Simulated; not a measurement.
# Ge63Sb: results and run times by method

The system is a supercell of composition Ge63Sb. A run at the HSE06 level (64 atoms, 1×1×1 shifted k mesh) took 2.5 min, on one NVIDIA GB300 GPU and 8 threads of an Arm Neoverse V2. Every run below took under five minutes.

Cell: 64 atoms, edges of 11.351 Å, angles of 90°, 22.85 Å³ per atom. Single points with forces, populations and analysis of states, computed with an electronic-structure code. Settings: a 1×1×1 shifted k mesh; spin-polarised; symmetry off. Hardware for each run: one NVIDIA GB300 GPU and 8 threads of an Arm Neoverse V2.

| Method | Basis | Gap (eV) | Largest force (eV/Å) | Net moment (μB) | Wall time |
| --- | --- | --- | --- | --- | --- |
| r²SCAN | PAW, 500 eV | 0.11 | 0.041 | 0.99 | 17 s |
| HSE06 | PAW, 420 eV | – | 0.082 | – | 2.5 min |

No ratio is drawn from the two times, since the runs differ in settings. At one k point in this cell, the results of HSE06 may be off.

The HSE06 run was launched with `dft run in.yaml --threads 8 --pin off --max-ram 118750MiB --runs-dir r --events-out ev --progress --plain --backend cuda --devices 0,`.

Each time is the wall time of a single run on a host shared with other jobs, which makes it rough. Other jobs may have used the GPU too. The times of the program are those of a development build of December 2026. With spin, its times can include a search for a lower state. Gaps lie between the cell's highest filled and lowest empty level on the k mesh. The results hold for the settings shown, and need not be converged.
